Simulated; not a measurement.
# The cost of calculations on CH5BrCaSi

CH5BrCaSi has 9 atoms, and is taken here as neutral and with spin multiplicity 1. A run at the CCSD(T)/def2-SVP level (113 basis functions) took 18 s, on 2 threads of an Arm Neoverse V1. Every run below took under a minute.

Neighbour distances: Si–Br 2.27 Å, Si–C 1.87 Å, Si–H 1.49 Å, C–H 1.10 Å. No bond of normal length joins CH5BrSi and Ca, which come within 3.72 Å. Single points, computed with an electronic-structure code. Each one ran with 2 threads of an Arm Neoverse V1.

| Method | Basis | Energy (hartree) | Correlation energy (hartree) | Wall time | Notes |
| --- | --- | --- | --- | --- | --- |
| MP2 | def2-TZVPP (227 functions) | −3579.74405 | −0.79102 | 11 s | 20 frozen orbitals |
| CCSD(T) | def2-SVP (113 functions) | −3579.07472 | −0.67078 | 18 s | 20 frozen orbitals |

No cost ratio is given, since the runs differ in settings.

The CCSD(T)/def2-SVP run was launched with `dft run input.yaml --threads 2 --pin off --max-ram 4350MiB --events-out events.jsonl --progress --plain --runs-dir runs`.

Times are wall-clock times, each measured once on a shared host, where other jobs can slow it. The program was a development build of December 2026, and later builds may differ in speed. Unless noted, its times include a search for a lower state from other starts. Results belong to these settings; their convergence is not shown here.
